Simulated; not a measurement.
# What PBE and HSE06 cost for LiMg26O27

The system is a supercell of composition LiMg26O27. A run at the HSE06 level (54 atoms, 1×1×1 shifted k mesh) finished in 40 s, on one NVIDIA H100 GPU and 4 threads of an AMD EPYC 7R13 (Zen 3), building on an earlier run.

Cell: 54 atoms, edges of 9.025 Å, angles of 60°, 9.63 Å³ per atom. Single points with forces, run with an electronic-structure code. Settings: spin-polarised; total moment held. Hardware for each run: one NVIDIA H100 GPU and 4 threads of an AMD EPYC 7R13 (Zen 3).
- PBE (plane waves to 420 eV with PAW (an earlier set); 2×2×2 shifted mesh; started from an earlier run; also populations, field gradients and analysis of states): 11 s; no gap, largest force 0.074 eV/Å, net moment 1.00 μB
- r²SCAN (plane waves to 500 eV with PAW (an earlier set); 2×2×2 shifted mesh): 4.2 s; no gap, largest force 0.080 eV/Å, net moment 1.00 μB
- HSE06 (plane waves to 420 eV with PAW (an earlier set); 1×1×1 shifted mesh; started from an earlier run; also populations, field gradients and analysis of states): 40 s; gap 0.48 eV, largest force 0.075 eV/Å, net moment 1.00 μB

No ratio to PBE is drawn for r²SCAN or HSE06, since the runs differ in settings. At one k point in this cell, the results of HSE06 may be off.

Each time is the wall time of a single run on a shared host, where other jobs can slow it. Other jobs may have used the GPU too. The program was a development build of December 2026, and later builds may differ in speed. With spin, its times can include a search for a lower state. Gaps lie between the cell's highest filled and lowest empty level on the k mesh. The 1×1×1 mesh is coarse, and a denser one would cost more. The results hold for the settings shown, and need not be converged.
